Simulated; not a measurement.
# C6H16CuN6S2 at 6 levels of theory: results, times and hardware

C6H16CuN6S2 has 31 atoms, and is taken here as neutral and with spin multiplicity 2. A run at the RPA@PBE/def2-SVP level (315 basis functions) took 5.5 s, on one NVIDIA H100 GPU and 2 threads of an AMD EPYC 7R13 (Zen 3), building on an earlier run. Every run below took under ten seconds.

Neighbour distances include: Cu–N 2.05 to 2.18 Å, C–S 1.64 to 1.66 Å, C–N 1.20 to 1.48 Å, C–C 1.53 Å. No bond of normal length joins CNS and C5H16CuN5S, which come within 1.98 Å. Single points, computed with an electronic-structure code. Settings: unrestricted; no search from other starts. Each run used one NVIDIA H100 GPU and 2 threads of an AMD EPYC 7R13 (Zen 3).

| Method | Basis | Energy (hartree) | Correlation energy (hartree) | Wall time | Notes |
| --- | --- | --- | --- | --- | --- |
| PBE-D4 | def2-SVP (315 functions) | −3001.64990 | – | 6.5 s | started from an earlier run |
| r²SCAN-D4 | def2-TZVP (587 functions) | −3003.67090 | – | 8.0 s | density fitting; started from an earlier run |
| HF | STO-3G (112 functions) | −2962.88975 | – | 3.5 s |  |
| PBE0-D4 | def2-SVP (315 functions) | −3001.75162 | – | 5.5 s | started from an earlier run |
| MP2 | def2-SVP (315 functions) | −2998.80253 | −2.37206 | 3.7 s | 31 frozen orbitals; started from an earlier run |
| RPA@PBE | def2-SVP (315 functions) | −2999.96978 | −3.75855 | 5.5 s | 31 frozen orbitals; started from an earlier run |

No ratio to PBE-D4/def2-SVP is drawn for the higher levels, because of different settings or a start from an earlier run. ⟨S²⟩ of the unrestricted determinant reaches 1.84, against 0.75 for a pure spin state.

The RPA@PBE/def2-SVP run was launched with `dft run in.yaml --threads 2 --pin off --events-out ev --progress --plain --max-ram 20480MiB --backend cuda --devices 0, --max-vram 18GiB`.

Each time is the wall time of a single run on a host shared with other jobs, which makes it rough. Other jobs may have used the GPU too. The program was a development build of December 2026, and later builds may differ in speed. Results belong to these settings; their convergence is not shown here.
